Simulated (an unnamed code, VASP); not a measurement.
# What r²SCAN cost for ZrZn2Te4

The system is a crystal of composition ZrZn2Te4. A relaxation of cell and atoms at the r²SCAN+rVV10 level (7 atoms, 4×6×4 k mesh) finished in 3.6 min in the unnamed code, on 4 threads of an Arm Neoverse V2.

Starting cell: 7 atoms, space group P2/m, edges of 6.849, 3.912 and 7.120 Å, angles of 90°, 104.3° and 90°, 26.41 Å³ per atom. Relaxation of cell and atoms, run with the unnamed code. Settings: plane waves to 500 eV with PAW; a 4×6×4 k mesh; no spin polarisation. r²SCAN+rVV10 took 3.6 min on 4 threads of an Arm Neoverse V2. Result: relaxed volume 27.57 Å³/atom, no gap.

The cell is the same as at the start above. Single point with forces, stress and fields on a grid, computed with VASP 6.6.1. Settings: plane waves to 500 eV with PAW (Te, Zn, Zr_sv); a 4×6×4 k mesh; no spin polarisation; PBEsol. Result: no gap, pressure 0.1 GPa, largest force 0.021 eV/Å.

The r²SCAN+rVV10 run was launched with `dft run input.yaml --threads 4 --pin off --max-ram 4608MiB --backend cpu --events-out ev --progress --plain --runs-dir out`.

Each time is the wall time of a single run on a host shared with other jobs, which makes it rough. The times of the unnamed code are those of a development build of December 2026. Results belong to these settings; their convergence is not shown here.
